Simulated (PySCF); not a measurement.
# What ωB97X-D and PBE0 cost for C2H5BrGaN

C2H5BrGaN (SMILES CC#[N+][GaH2-][Br]) has 10 atoms, and is taken here as neutral and with spin multiplicity 1. An NMR calculation at the PBE0/pcSseg-1 level (158 basis functions) finished in 13 s in PySCF, on 1 thread of an Arm Neoverse V2.

Neighbour distances include: Ga–Br 2.35 Å, Ga–N 2.13 Å, C–N 1.15 Å, C–C 1.45 Å. NMR calculations, computed with PySCF 2.14.0 (with in-house routines). Settings: density fitting. Each run used 1 thread of an Arm Neoverse V2.
- PBE0 (pcSseg-1, 158 functions; continuum solvent, water): 13 s; mean C shielding 117.3 ppm, mean H shielding 27.89 ppm, HOMO–LUMO gap 7.33 eV
- ωB97X-D (pcSseg-2, 304 functions): 57 s; mean C shielding 119.2 ppm, mean H shielding 28.18 ppm, HOMO–LUMO gap 9.75 eV

No cost ratio is given, since the runs differ in settings.

Times are wall-clock times, each measured once on a shared host, where other jobs can slow it. The results hold for the settings shown, and need not be converged.
